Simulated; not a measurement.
# Timings for SiHOBrCl: PBE, CCSD(T) and more

SiHOBrCl has 5 atoms, and is taken here with a charge of +1 and with spin multiplicity 1. A run at the CCSD(T)/def2-SVP level (87 basis functions) needed 19 s, on 1 thread of an Arm Neoverse V1.

Neighbour distances: Si–Br 2.22 Å, Si–Cl 2.06 Å, Si–O 1.63 Å, O–H 0.96 Å. Single points, run with an electronic-structure code. Settings: def2-SVP (87 functions). Each one ran with 1 thread of an Arm Neoverse V1.

| Method | Energy (hartree) | Correlation energy (hartree) | HOMO–LUMO gap (eV) | Wall time | Notes |
| --- | --- | --- | --- | --- | --- |
| PBE | −3398.05058 | – | 1.82 | 6.0 s |  |
| revPBE | −3398.45926 | – | 1.84 | 6.0 s |  |
| r²SCAN | −3398.74676 | – | 2.15 | 14 s |  |
| HF | −3395.46606 | – | 9.85 | 2.5 s |  |
| B3LYP | −3398.89799 | – | 3.31 | 9.0 s |  |
| PBE0 | −3398.19184 | – | 3.79 | 9.3 s |  |
| ωB97M-V | −3398.64402 | – | 7.95 | 92 s |  |
| B2PLYP | −3398.11049 | – | – | 13 s | 20 frozen orbitals |
| MP2 | −3396.09933 | −0.63327 | – | 3.3 s | 20 frozen orbitals |
| CCSD(T) | −3396.13778 | −0.67172 | – | 19 s | 20 frozen orbitals |

At the same numerical settings on the same kind of machine, ωB97M-V took about 15 times as long as PBE, B2PLYP about 2.2 times and MP2 about 0.55 times. A ratio under one can come from fewer iterations or a quieter host. No ratio to PBE is drawn for CCSD(T), since the runs differ in settings. MP2 gives 94 % of the correlation energy of CCSD(T).

The CCSD(T) run was launched with `dft run run.yaml --threads 1 --pin off --max-ram 2610MiB --events-out events.jsonl --progress --plain --runs-dir runs`.

Times are wall-clock times, each measured once on a host shared with other jobs, which makes it rough. The program was a development build of December 2026, and later builds may differ in speed. Unless noted, its times include a search for a lower state from other starts. Results belong to these settings; their convergence is not shown here.
